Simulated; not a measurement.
# Timings for C6H9BO: HF and r²SCAN

C6H9BO (SMILES CC#CC1BOCC1) has 17 atoms, and is taken here as neutral and with spin multiplicity 1. A run at the r²SCAN-D4/def2-SVP level (157 basis functions) took 2.0 s, on 4 threads of an Arm Neoverse V1.

Neighbour distances include: C–O 1.42 Å, B–O 1.33 Å, C–C 1.20 to 1.55 Å, B–C 1.61 Å. Single points, run with an electronic-structure code. Hardware for each run: 4 threads of an Arm Neoverse V1.
- r²SCAN-D4 (def2-SVP, 157 functions; no search from other starts): 2.0 s; energy −333.65991 hartree
- HF (STO-3G, 49 functions): 0.20 s; energy −327.90439 hartree

No cost ratio is given, since the runs differ in settings.

The r²SCAN-D4/def2-SVP run was launched with `dft run input.yaml --threads 4 --pin off --max-ram 7830MiB --events-out events.jsonl --progress --plain --runs-dir runs`.

Each time is the wall time of a single run on a host shared with other jobs, which makes it rough. The program was a development build of December 2026, and later builds may differ in speed. Unless noted, its times include a search for a lower state from other starts. Results belong to these settings; their convergence is not shown here.
